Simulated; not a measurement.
# C3H2BF at 2 levels of theory: results, times and hardware

C3H2BF (SMILES C#C[C+]=[BH-]F) has 7 atoms, and is taken here as neutral and with spin multiplicity 3, which need not be its ground state. A run at the CCSD(T)/def2-SVP level (80 basis functions) took 47 s, on 1 thread of an AMD EPYC (Zen 3). Every run below took under a minute.

Neighbour distances include: B–F 1.33 Å, C–C 1.27 to 1.29 Å, B–C 1.51 Å, C–H 1.07 Å. Single points, run with an electronic-structure code. Settings: unrestricted. Hardware for each run: 1 thread of an AMD EPYC (Zen 3).

| Method | Basis | Energy (hartree) | Correlation energy (hartree) | Wall time | Notes |
| --- | --- | --- | --- | --- | --- |
| MP2 | def2-TZVPP (183 functions) | −239.63808 | −0.70648 | 15 s | 5 frozen orbitals |
| CCSD(T) | def2-SVP (80 functions) | −239.28286 | −0.63183 | 47 s | 5 frozen orbitals |

No ratio is drawn from the two times, since the runs differ in settings. ⟨S²⟩ of the unrestricted determinant reaches 2.37, against 2.00 for a pure spin state.

The CCSD(T)/def2-SVP run was launched with `dft run input.yaml --threads 1 --pin off --max-ram 2610MiB --events-out events.jsonl --progress --plain --runs-dir runs`.

Each time is the wall time of a single run on a host shared with other jobs, which makes it rough. The program was a development build of December 2026, and later builds may differ in speed. Unless noted, its times include a search for a lower state from other starts. Results belong to these settings; their convergence is not shown here.
